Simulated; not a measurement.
# GaHOCl at 10 levels of theory: results, times and hardware

GaHOCl has 4 atoms, and is taken here with a charge of +1 and with spin multiplicity 3, which need not be its ground state. A run at the CCSDT(Q)/cc-pVDZ level (64 basis functions) took 17 s, on one NVIDIA H100 GPU and 2 threads of an AMD EPYC 7R13 (Zen 3). Every run below took under a minute.

Neighbour distances: Ga–Cl 2.28 Å, Ga–O 1.97 Å, O–H 0.97 Å. Single points, run with an electronic-structure code. Settings: cc-pVDZ (64 functions).

| Method | Energy (hartree) | Correlation energy (hartree) | Wall time | Hardware | Notes |
| --- | --- | --- | --- | --- | --- |
| PBE | −2459.96672 | – | 2.1 s | 1 thread, AMD EPYC 7R13 (Zen 3) | unrestricted |
| r²SCAN | −2460.44044 | – | 4.4 s | 1 thread, AMD EPYC 7R13 (Zen 3) | unrestricted; also forces |
| HF | −2457.87119 | – | 5.5 s | 1 thread, AMD EPYC 7R13 (Zen 3) | unrestricted |
| B3LYP | −2460.57915 | – | 3.1 s | 1 thread, AMD EPYC 7R13 (Zen 3) | unrestricted |
| CAM-B3LYP | −2460.61248 | – | 4.2 s | 1 thread, AMD EPYC 7R13 (Zen 3) | unrestricted |
| PBE0 | −2460.03101 | – | 3.8 s | 1 thread, AMD EPYC 7R13 (Zen 3) | unrestricted; also forces |
| B2PLYP | −2459.89047 | – | 7.0 s | 1 thread, AMD EPYC 7R13 (Zen 3) | 20 frozen orbitals; unrestricted |
| RPA@PBE | −2458.40168 | −0.59884 | 3.1 s | 1 thread, AMD EPYC 7R13 (Zen 3) | 20 frozen orbitals; unrestricted |
| BCCD(T) | −2458.24509 | −0.38264 | 21 s | 1 thread, AMD EPYC 7R13 (Zen 3) | 20 frozen orbitals; restricted open-shell |
| CCSDT(Q) | −2458.24905 | −0.37784 | 17 s | 1 × NVIDIA H100 + 2 threads, AMD EPYC 7R13 (Zen 3) | 20 frozen orbitals; unrestricted |

No ratio to PBE is drawn for the higher levels, because of different hardware or settings or searches for a lower state. The T1 diagnostic reaches 0.079, so coupled cluster is less dependable here than usual.

The CCSDT(Q) run was launched with `dft run in.yaml --threads 2 --pin off --events-out ev --progress --plain --max-ram 16896MiB --backend cuda --devices 0, --max-vram 18GiB`.

Times are wall-clock times, each measured once on a shared host, where other jobs can slow it. Other jobs may have used the GPU too. The program was a development build of December 2026, and later builds may differ in speed. Unless noted, its times include a search for a lower state from other starts. The results hold for the settings shown, and need not be converged.
